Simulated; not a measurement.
# C5H12FN: results and run times by method

C5H12FN (SMILES CC(C)(CN)CF) has 19 atoms, and is taken here as neutral and with spin multiplicity 1. A run at the CCSD(T)/def2-SVP level (158 basis functions) took 41 s, on 4 threads of an Arm Neoverse V2. Every run below took under a minute.

Neighbour distances include: C–F 1.38 Å, C–N 1.45 Å, C–C 1.52 to 1.54 Å, N–H 1.02 Å. Single points, computed with an electronic-structure code. Each run used 4 threads of an Arm Neoverse V2.

| Method | Basis | Energy (hartree) | Correlation energy (hartree) | Wall time | Notes |
| --- | --- | --- | --- | --- | --- |
| MP2 | def2-TZVPP (385 functions) | −351.69180 | −1.34490 | 9.0 s | 7 frozen orbitals |
| CCSD(T) | def2-SVP (158 functions) | −351.13291 | −1.18686 | 41 s | 7 frozen orbitals |

No ratio is drawn from the two times, since the runs differ in settings.

Another geometry was used too. Neighbour distances include: C–F 1.38 Å, C–N 1.45 Å, C–C 1.53 to 1.54 Å, N–H 1.01 Å. Single point, computed with an electronic-structure code. Settings: def2-SVP (158 functions); no search from other starts. r²SCAN-D4 took 1.6 s on 4 threads of an Arm Neoverse V2. Result: energy −351.88572 hartree.

The CCSD(T)/def2-SVP run was launched with `dft run input.yaml --threads 4 --pin off --max-ram 7830MiB --events-out events.jsonl --progress --plain --runs-dir runs`.

Times are wall-clock times, each measured once on a host shared with other jobs, which makes it rough. The times of the program are those of a development build of December 2026. Unless noted, its times include a search for a lower state from other starts. The results hold for the settings shown, and need not be converged.
